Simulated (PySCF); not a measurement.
How long does PBE0 take for C5H11NOSi2?

C5H11NOSi2 (SMILES CC#CC1C[SiH](N)O[SiH2]1) has 20 atoms, and is taken here as neutral and with spin multiplicity 1. An NMR calculation at the PBE0/pcSseg-1 level (222 basis functions) finished in 80 s in PySCF, on 1 thread of an Arm Neoverse N1.

Neighbour distances include: Si–O 1.67 to 1.69 Å, Si–N 1.72 Å, Si–C 1.89 to 1.92 Å, C–C 1.21 to 1.55 Å. NMR calculations, computed with PySCF 2.14.0 (with in-house routines). Settings: pcSseg-1 (222 functions); density fitting. Each one ran with 1 thread of an Arm Neoverse N1.

Method   Mean C shielding (ppm)  Mean H shielding (ppm)  HOMO–LUMO gap (eV)  Wall time  Notes
PBE0     143.1                   28.73                   7.55                80 s       continuum solvent, tetrahydrofuran
ωB97X-D  143.4                   29.08                   11.11               1.7 min

No ratio is drawn from the two times, since the runs differ in settings.

Times are wall-clock times, each measured once on a shared host, where other jobs can slow it. The results hold for the settings shown, and need not be converged.
